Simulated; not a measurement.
# The cost of calculations on CH2FS

CH2FS has 5 atoms, and is taken here with a charge of +1 and with spin multiplicity 1. A run at the PBE0/def2-TZVPD level (141 basis functions) took 4.2 s, on 2 threads of an Intel Xeon at 2.5 GHz (Skylake/Cascade Lake).

Neighbour distances: C–S 1.76 Å, C–F 1.34 Å, C–H 1.11 Å. Single points, computed with an electronic-structure code. Hardware for each run: 2 threads of an Intel Xeon at 2.7 GHz.
- r²SCAN-D4 (def2-SVP, 56 functions; no search from other starts): 0.73 s; energy −536.55590 hartree
- HF (STO-3G, 21 functions): 0.16 s; energy −529.44099 hartree

No ratio is drawn from the two times, since the runs differ in settings.

Another geometry was used too. Neighbour distances: C–S 1.76 Å, C–F 1.39 Å, C–H 1.10 Å. Single point, computed with an electronic-structure code. Settings: def2-TZVPD (141 functions). PBE0 took 4.2 s on 2 threads of an Intel Xeon at 2.5 GHz (Skylake/Cascade Lake). Result: energy −536.67306 hartree.

The PBE0/def2-TZVPD run was launched with `dft run input.yaml --threads 2 --pin off --max-ram 4350MiB --events-out events.jsonl --progress --plain --runs-dir runs`.

Each time is the wall time of a single run on a host shared with other jobs, which makes it rough. The program was a development build of December 2026, and later builds may differ in speed. Unless noted, its times include a search for a lower state from other starts. Results belong to these settings; their convergence is not shown here.
